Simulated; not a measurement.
# What MP2 and CCSD(T) cost for C3H5LiZn

C3H5LiZn (SMILES [Li][Zn][CH]=CC) has 10 atoms, and is taken here as neutral and with spin multiplicity 1. A run at the CCSD(T)/def2-SVP level (107 basis functions) finished in 20 s, on 2 threads of an Arm Neoverse V1.

Neighbour distances: Zn–C 1.96 Å, Li–Zn 2.45 Å, C–C 1.34 to 1.51 Å, C–H 1.10 Å. Single points, computed with an electronic-structure code. Each run used 2 threads of an Arm Neoverse V1.

| Method | Basis | Energy (hartree) | Correlation energy (hartree) | Wall time | Notes |
| --- | --- | --- | --- | --- | --- |
| MP2 | def2-TZVPP (246 functions) | −1903.13804 | −1.37820 | 8.1 s | 8 frozen orbitals |
| CCSD(T) | def2-SVP (107 functions) | −1902.21222 | −0.83212 | 20 s | 8 frozen orbitals |

No ratio is drawn from the two times, since the runs differ in settings.

The CCSD(T)/def2-SVP run was launched with `dft run input.yaml --threads 2 --pin off --max-ram 4350MiB --events-out events.jsonl --progress --plain --runs-dir runs`.

Times are wall-clock times, each measured once on a host shared with other jobs, which makes it rough. The program was a development build of December 2026, and later builds may differ in speed. Unless noted, its times include a search for a lower state from other starts. The results hold for the settings shown, and need not be converged.
